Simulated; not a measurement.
# The cost of calculations on Ti4Hg3PbO12

The system is a crystal of composition Ti4Hg3PbO12. A relaxation of cell and atoms at the r²SCAN level (20 atoms, 6×6×6 k mesh) took 2.3 min, on 4 threads of an Arm Neoverse V1. Every run below took under five minutes.

Starting cell: 20 atoms, space group Im-3, edges of 6.756 Å, angles of 109.5°, 11.87 Å³ per atom. Relaxations of cell and atoms, run with an electronic-structure code. Settings: a 6×6×6 k mesh; no spin polarisation. Each one ran with 4 threads of an Arm Neoverse V1.
- PBE-D3(BJ) (plane waves to 420 eV with PAW): 90 s; relaxed volume 11.64 Å³/atom, gap 1.72 eV
- PBEsol (plane waves to 420 eV with PAW): 91 s; relaxed volume 11.43 Å³/atom, gap 1.65 eV
- r²SCAN (plane waves to 500 eV with PAW; also fields on a grid): 2.3 min; relaxed volume 11.55 Å³/atom, gap 2.04 eV

No ratio to PBE-D3(BJ) is drawn for r²SCAN, since the runs differ in settings.

The r²SCAN run was launched with `dft run input.yaml --threads 4 --pin off --max-ram 10240MiB --backend cpu --events-out ev --progress --plain --runs-dir out`.

Each time is the wall time of a single run on a host shared with other jobs, which makes it rough. The times of the program are those of a development build of December 2026. Gaps are read on the k mesh, which can miss the band edges. The results hold for the settings shown, and need not be converged.
